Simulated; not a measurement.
# CH3GeInO: results and run times by method

CH3GeInO has 7 atoms, and is taken here as neutral and with spin multiplicity 1. A run at the r²SCAN-D4/def2-SVP level (101 basis functions) took 1.9 s, on 2 threads of an Arm Neoverse V1. Every run below took under ten seconds.

Neighbour distances include: In–O 2.24 Å, In–C 2.39 Å, Ge–O 1.87 Å, Ge–C 2.30 Å. Single points, run with an electronic-structure code. Each one ran with 2 threads of an Arm Neoverse V1.
- r²SCAN-D4 (def2-SVP, 101 functions; no search from other starts; core potential): 1.9 s; energy −2381.89101 hartree
- HF (STO-3G, 58 functions): 0.58 s; energy −7847.51650 hartree

No cost ratio is given, since the runs differ in settings.

The r²SCAN-D4/def2-SVP run was launched with `dft run input.yaml --threads 2 --pin off --max-ram 4350MiB --events-out events.jsonl --progress --plain --runs-dir runs`.

Times are wall-clock times, each measured once on a host shared with other jobs, which makes it rough. The times of the program are those of a development build of December 2026. Unless noted, its times include a search for a lower state from other starts. Results belong to these settings; their convergence is not shown here.
